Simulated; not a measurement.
# Timings for AlGeNH: PBE, CCSDT(Q) and more

AlGeNH has 4 atoms, and is taken here as neutral and with spin multiplicity 6, which need not be its ground state. A run at the CCSDT(Q)/cc-pVDZ level (64 basis functions) took 1.9 min, on 1 thread of an Intel Xeon at 2.8 GHz.

Neighbour distances: Ge–N 1.88 Å, Al–N 1.81 Å, Al–H 1.61 Å. Single points, computed with an electronic-structure code. Settings: cc-pVDZ (64 functions). Each run used 1 thread of an Intel Xeon at 2.8 GHz.

| Method | Energy (hartree) | Correlation energy (hartree) | Wall time | Notes |
| --- | --- | --- | --- | --- |
| BLYP | −2374.54319 | – | 18 s | unrestricted |
| PBE | −2373.97817 | – | 16 s | unrestricted |
| r²SCAN | −2374.43491 | – | 30 s | unrestricted |
| HF | −2372.11541 | – | 7.5 s | unrestricted |
| B3LYP | −2374.55577 | – | 16 s | unrestricted |
| PBE0 | −2374.05575 | – | 6.0 s | unrestricted |
| ωB97M-V | −2374.33821 | – | 22 s | unrestricted |
| B2PLYP | −2373.90347 | – | 7.5 s | 20 frozen orbitals; unrestricted |
| MP2 | −2389.85539 | −0.20075 | 9.0 s | 15 frozen orbitals; unrestricted; scalar-relativistic |
| RPA@PBE | −2372.48360 | −0.43496 | 19 s | 20 frozen orbitals; unrestricted |
| MRCISD+Q(13,11) | −2372.35942 | – | 30 s | frozen core; restricted open-shell |
| CCSD(T) | −2372.36257 | −0.24716 | 52 s | 20 frozen orbitals; unrestricted |
| CCSDT(Q) | −2372.36520 | −0.24979 | 1.9 min | 20 frozen orbitals; unrestricted |

No ratio to PBE is drawn for the higher levels, because of different settings or searches for a lower state. CCSDT(Q) lies 2.63 millihartree below CCSD(T).

The CCSDT(Q) run was launched with `dft run in.yaml --threads 1 --pin off --events-out ev --progress --plain --max-ram 2393MiB`.

Times are wall-clock times, each measured once on a shared host, where other jobs can slow it. The times of the program are those of a development build of December 2026. Unless noted, its times include a search for a lower state from other starts. The results hold for the settings shown, and need not be converged.
